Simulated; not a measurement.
LaPb3 at 2 levels of theory: results, times and hardware

The system is a crystal of composition LaPb3. A run at the r²SCAN level (16 atoms, 6×6×4 k mesh) needed 87 s, on 1 thread of an Intel Xeon 6975P-C (Granite Rapids). Every run below took under five minutes.

Cell: 16 atoms, space group P6_3/mmc, edges of 7.002, 7.002 and 11.659 Å, angles of 90°, 90° and 120°, 30.94 Å³ per atom. Single points with forces and stress, computed with an electronic-structure code. Settings: no spin polarisation. Each run used 1 thread of an Intel Xeon 6975P-C (Granite Rapids).

Method  Basis        k mesh  Gap (eV)  Pressure (GPa)  Largest force (eV/Å)  Wall time
PBE     PAW, 420 eV  6×6×2   none      0.1             0.004                 26 s
r²SCAN  PAW, 500 eV  6×6×4   none      −0.9            0.050                 87 s

No ratio is drawn from the two times, since the runs differ in settings.

The r²SCAN run was launched with:
    dft run input.yaml --threads 1 --pin off --max-ram 2560MiB --backend cpu --events-out ev --progress --plain --runs-dir out

Times are wall-clock times, each measured once on a host shared with other jobs, which makes it rough. The times of the program are those of a development build of December 2026. The results hold for the settings shown, and need not be converged.
